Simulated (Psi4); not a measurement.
# SnH3Se at 4 levels of theory: results, times and hardware

SnH3Se (SMILES [SeH][SnH2]) has 5 atoms, and is taken here as neutral and with spin multiplicity 2. A run at the B3LYP/def2-TZVP level (116 basis functions) needed 21 s in Psi4, on 1 thread of an Intel Xeon 6975P-C (Granite Rapids).

Neighbour distances: Sn–Se 2.54 Å, Sn–H 1.72 to 1.73 Å, Se–H 1.47 Å. Single points, run with Psi4 1.11. Settings: def2-TZVP (116 functions); unrestricted; core potential.
- revPBE (also forces): 60 s on 1 thread of an Intel Xeon Platinum 8375C (Ice Lake); energy −2617.49254 hartree, dipole 0.94 D
- r²SCAN: 95 s on 1 thread of an Intel Xeon Platinum 8375C (Ice Lake); energy −2617.71208 hartree, dipole 1.12 D
- B3LYP: 21 s on 1 thread of an Intel Xeon 6975P-C (Granite Rapids); energy −2617.75683 hartree, dipole 1.08 D
- PBE0 (also forces): 35 s on 1 thread of an Intel Xeon 6975P-C (Granite Rapids); energy −2617.36217 hartree, dipole 1.17 D

No ratio to revPBE is drawn for r²SCAN, B3LYP or PBE0, since the runs differ in hardware or settings.

The B3LYP run was launched with `psi4 -i input.dat -o output.dat -n 1`.

Each time is the wall time of a single run on a host shared with other jobs, which makes it rough. Results belong to these settings; their convergence is not shown here.
